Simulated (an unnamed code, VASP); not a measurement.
# The cost of calculations on Ru3Al6

The system is a slab of composition Ru3Al6. A run at the r²SCAN level (9 atoms, 10×7×1 k mesh) finished in 26 min in VASP, with 1 MPI rank on an Intel Xeon 6975P-C (Granite Rapids).

Cell: 9 atoms, edges of 3.122, 4.765 and 24.786 Å, angles of 90°, 90° and 109.1°. Single point with forces, stress and fields on a grid, computed with VASP 6.6.1. Settings: plane waves to 520 eV with PAW (Al, Ru_pv); a 10×7×1 k mesh; no spin polarisation; symmetry off. r²SCAN took 26 min with 1 MPI rank on an Intel Xeon 6975P-C (Granite Rapids). Result: no gap, largest force 0.626 eV/Å.

The forces show that the atoms are well away from equilibrium. The time of r²SCAN includes a first step with PBE, which took 5.9 min. A busy host probably lengthened the run of r²SCAN.

Another structure of this composition: 9 atoms, edges of 4.408, 4.732 and 21.877 Å, angles of 90°, 90° and 117.8°. Single point with forces, computed with the unnamed code. Settings: plane waves to 420 eV with PAW (an earlier set); a 7×7×1 k mesh; no spin polarisation; PBE-D3(BJ). Result: no gap, largest force 0.683 eV/Å.

The forces show that the atoms are well away from equilibrium.

Each step of the r²SCAN run was launched with `mpirun -np 1 vasp_std > vasp.out`.

Each time is the wall time of a single run on a shared host, where other jobs can slow it. The results hold for the settings shown, and need not be converged.
